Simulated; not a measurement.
# Timings for CH7AlO2Si: LDA, CCSD(T) and more

CH7AlO2Si (SMILES C[SiH](O)[AlH][OH]) has 12 atoms, and is taken here as neutral and with spin multiplicity 1. A run at the CCSD(T)/def2-TZVPP level (275 basis functions) took 4.2 min, on 4 threads of an Arm Neoverse V1.

Neighbour distances include: Al–Si 2.47 Å, Si–O 1.67 Å, Al–O 1.70 Å, Si–C 1.87 Å. Single points, run with an electronic-structure code. Each one ran with 4 threads of an Arm Neoverse V1.

| Method | Basis | Energy (hartree) | Correlation energy (hartree) | HOMO–LUMO gap (eV) | Dipole (D) | Wall time | Notes |
| --- | --- | --- | --- | --- | --- | --- | --- |
| LDA | def2-TZVPP (275 functions) | −721.19707 | – | 3.62 | – | 1.7 s |  |
| BLYP-D4 | def2-TZVPP (275 functions) | −724.85989 | – | 3.78 | – | 2.8 s |  |
| B97M-V | def2-TZVPP (275 functions) | −724.71805 | – | 4.10 | – | 12 s |  |
| r²SCAN-D4 | def2-TZVPP (275 functions) | −724.74285 | – | 4.21 | 1.98 | 7.0 s | also forces |
| HSE06-D4 | def2-TZVPP (275 functions) | −724.42829 | – | 4.86 | – | 4.6 s |  |
| LC-ωPBE | def2-TZVPP (275 functions) | −724.61015 | – | 10.19 | – | 3.6 s |  |
| PBE0-D4 | def2-TZVPP (275 functions) | −724.45099 | – | 5.62 | – | 4.1 s |  |
| B2PLYP | def2-TZVPP (275 functions) | −724.52164 | – | – | – | 7.5 s | 13 frozen orbitals |
| MP2 | def2-QZVPP (521 functions) | −723.68549 | −0.92788 | – | – | 30 s | 13 frozen orbitals |
| RPA@PBE | def2-TZVPP (275 functions) | −724.09194 | −1.42412 | – | – | 11 s | 13 frozen orbitals |
| CCSD(T) | def2-TZVPP (275 functions) | −723.66769 | −0.93590 | – | – | 4.2 min | 13 frozen orbitals |

With matching settings and hardware, B2PLYP/def2-TZVPP took about 4.4 times as long as LDA/def2-TZVPP, RPA@PBE/def2-TZVPP about 6.4 times and CCSD(T)/def2-TZVPP about 150 times. No ratio to LDA/def2-TZVPP is drawn for r²SCAN-D4/def2-TZVPP or MP2/def2-QZVPP, since the runs differ in settings.

The CCSD(T)/def2-TZVPP run was launched with `dft run in.yaml --threads 4 --pin off --events-out ev --progress --plain --max-ram 10444MiB`.

Times are wall-clock times, each measured once on a host shared with other jobs, which makes it rough. The times of the program are those of a development build of December 2026. Unless noted, its times include a search for a lower state from other starts. The results hold for the settings shown, and need not be converged.
